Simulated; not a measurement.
# The cost of calculations on W2O6

W2O6 has 8 atoms, and is taken here as neutral and with spin multiplicity 5, which need not be its ground state. A run at the MP2/def2-TZVP level (266 basis functions) needed 12 s, on 4 threads of an Intel Xeon 6975P-C (Granite Rapids), building on an earlier run. Every run below took under a minute.

Neighbour distances: W–W 3.39 Å, W–O 1.76 to 2.01 Å. Single points, run with an electronic-structure code. Settings: def2-TZVP (266 functions); unrestricted; no search from other starts; core potential; started from an earlier run. Each one ran with 4 threads of an Intel Xeon 6975P-C (Granite Rapids).

| Method | Energy (hartree) | Correlation energy (hartree) | Wall time | Notes |
| --- | --- | --- | --- | --- |
| BLYP-D4 | −585.88630 | – | 4.0 s |  |
| PBE-D4 | −585.55868 | – | 3.4 s |  |
| r²SCAN-D4 | −585.76483 | – | 7.5 s |  |
| HF | −582.21563 | – | 17 s |  |
| LC-ωPBE | −585.55626 | – | 14 s |  |
| PBE0-D4 | −585.35109 | – | 10 s |  |
| MP2 | −584.35760 | −2.14196 | 12 s | 6 frozen orbitals |

No ratio to PBE-D4 is drawn for the higher levels, because of a start from an earlier run. ⟨S²⟩ of the unrestricted determinant reaches 6.40, against 6.00 for a pure spin state.

The MP2 run was launched with `dft run in.yaml --threads 4 --pin off --events-out ev --progress --plain --max-ram 8704MiB`.

Times are wall-clock times, each measured once on a host shared with other jobs, which makes it rough. The times of the program are those of a development build of December 2026. Results belong to these settings; their convergence is not shown here.
